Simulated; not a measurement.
C24H14S2: results and run times by method

C24H14S2 has 40 atoms, and is taken here with a charge of +1 and with spin multiplicity 2. A run at the PBE0-D4/def2-TZVP level (902 basis functions) needed 13 s, on one NVIDIA H100 GPU and 2 threads of an AMD EPYC 7R13 (Zen 3). Every run below took under a minute.

Neighbour distances: C–S 1.68 to 1.77 Å, C–C 1.23 to 1.42 Å, S–H 1.35 to 1.36 Å, C–H 1.09 Å. Single points, run with an electronic-structure code. Settings: def2-TZVP (902 functions); unrestricted; no search from other starts; density fitting. Each one ran with one NVIDIA H100 GPU and 2 threads of an AMD EPYC 7R13 (Zen 3).

Method   Energy (hartree)  Wall time  Notes
PBE-D4   −1717.86534       11 s       started from an earlier run
PBE0-D4  −1717.96401       13 s

No ratio is drawn from the two times, since the runs differ in settings.

The PBE0-D4 run was launched with:
    dft run in.yaml --threads 2 --pin off --events-out ev --progress --plain --max-ram 32768MiB --backend cuda --devices 0, --max-vram 18GiB

Times are wall-clock times, each measured once on a shared host, where other jobs can slow it. Other jobs may have used the GPU too. The times of the program are those of a development build of December 2026. Results belong to these settings; their convergence is not shown here.
